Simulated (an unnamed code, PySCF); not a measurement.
Timings for C4H6F3N: r²SCAN, CCSD(T) and more

C4H6F3N (SMILES CC=NCC(F)(F)F) has 14 atoms, and is taken here as neutral and with spin multiplicity 1. A run at the CCSD(T)/def2-SVP level (142 basis functions) finished in 11 s in the unnamed code, on 4 threads of an Intel Xeon 6975P-C (Granite Rapids).

Neighbour distances: C–F 1.33 to 1.34 Å, C–N 1.27 to 1.43 Å, C–C 1.49 to 1.51 Å, C–H 1.10 to 1.11 Å. Single points, computed with the unnamed code. Hardware for each run: 4 threads of an Intel Xeon 6975P-C (Granite Rapids).

Method   Basis                       Energy (hartree)  Correlation energy (hartree)  Wall time  Notes
MP2      def2-TZVPP (332 functions)  −509.54387        −1.59858                      4.5 s      8 frozen orbitals
CCSD(T)  def2-SVP (142 functions)    −508.67123        −1.33670                      11 s       8 frozen orbitals

No cost ratio is given, since the runs differ in settings.

Another geometry was used too. Neighbour distances: C–F 1.33 to 1.34 Å, C–N 1.26 to 1.43 Å, C–C 1.48 to 1.52 Å, C–H 1.09 to 1.10 Å. NMR calculation with field gradients, run with PySCF 2.14.0 (with in-house routines). Settings: pcSseg-1 (166 functions); density fitting; PBE0. Result: mean C shielding 87.0 ppm, mean H shielding 27.92 ppm, HOMO–LUMO gap 7.26 eV.

A busy host probably lengthened the run of PBE0.

Another geometry was used too. Neighbour distances: C–F 1.34 to 1.35 Å, C–N 1.26 to 1.43 Å, C–C 1.48 to 1.52 Å, C–H 1.09 to 1.10 Å. Single point, run with the unnamed code. Settings: def2-SVP (142 functions); no search from other starts. r²SCAN-D4 took 0.74 s on 4 threads of an Intel Xeon 6975P-C (Granite Rapids). Result: energy −509.67550 hartree.

The CCSD(T)/def2-SVP run was launched with:
    dft run input.yaml --threads 4 --pin off --max-ram 7830MiB --events-out events.jsonl --progress --plain --runs-dir runs

Times are wall-clock times, each measured once on a shared host, where other jobs can slow it. The unnamed code was a development build of December 2026, and later builds may differ in speed. Unless noted, its times include a search for a lower state from other starts. Results belong to these settings; their convergence is not shown here.
